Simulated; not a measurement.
C2H6Cl2Si at 8 levels of theory: results, times and hardware

C2H6Cl2Si (SMILES [SiH3]CC(Cl)Cl) has 11 atoms, and is taken here as neutral and with spin multiplicity 1. A run at the CCSD(T)/def2-TZVPP level (272 basis functions) needed 3.4 min, on 4 threads of an Arm Neoverse V1. Every run below took under five minutes.

Neighbour distances include: C–Cl 1.78 Å, Si–C 1.89 Å, C–C 1.50 Å, Si–H 1.48 to 1.49 Å. Single points, computed with an electronic-structure code. Each run used 4 threads of an Arm Neoverse V1.

Method     Basis                       Energy (hartree)  Correlation energy (hartree)  HOMO–LUMO gap (eV)  Dipole (D)  Wall time  Notes
PBE-D4     def2-TZVPP (272 functions)  −1289.14868       –                             6.00                1.59        3.1 s      also forces
r²SCAN-D4  def2-TZVPP (272 functions)  −1289.64348       –                             6.54                1.72        6.0 s      also forces
PBE0-D4    def2-TZVPP (272 functions)  −1289.26446       –                             8.48                –           4.1 s
ωB97M-V    def2-TZVPP (272 functions)  −1289.66463       –                             12.73               1.66        14 s       also forces
ωB97X-V    def2-TZVPP (272 functions)  −1289.57736       –                             13.15               –           10 s
B2PLYP     def2-TZVPP (272 functions)  −1289.31926       –                             –                   –           6.5 s      17 frozen orbitals
MP2        def2-QZVPP (504 functions)  −1288.18366       −0.92666                      –                   –           29 s       17 frozen orbitals
CCSD(T)    def2-TZVPP (272 functions)  −1288.18018       −0.96128                      –                   –           3.4 min    17 frozen orbitals

At the same numerical settings on the same kind of machine, r²SCAN-D4/def2-TZVPP took about 2.0 times as long as PBE-D4/def2-TZVPP, and ωB97M-V/def2-TZVPP about 4.4 times. No ratio to PBE-D4/def2-TZVPP is drawn for the other higher levels, since the runs differ in settings.

The CCSD(T)/def2-TZVPP run was launched with:
    dft run in.yaml --threads 4 --pin off --events-out ev --progress --plain --max-ram 10444MiB

Each time is the wall time of a single run on a shared host, where other jobs can slow it. The program was a development build of December 2026, and later builds may differ in speed. Unless noted, its times include a search for a lower state from other starts. Results belong to these settings; their convergence is not shown here.
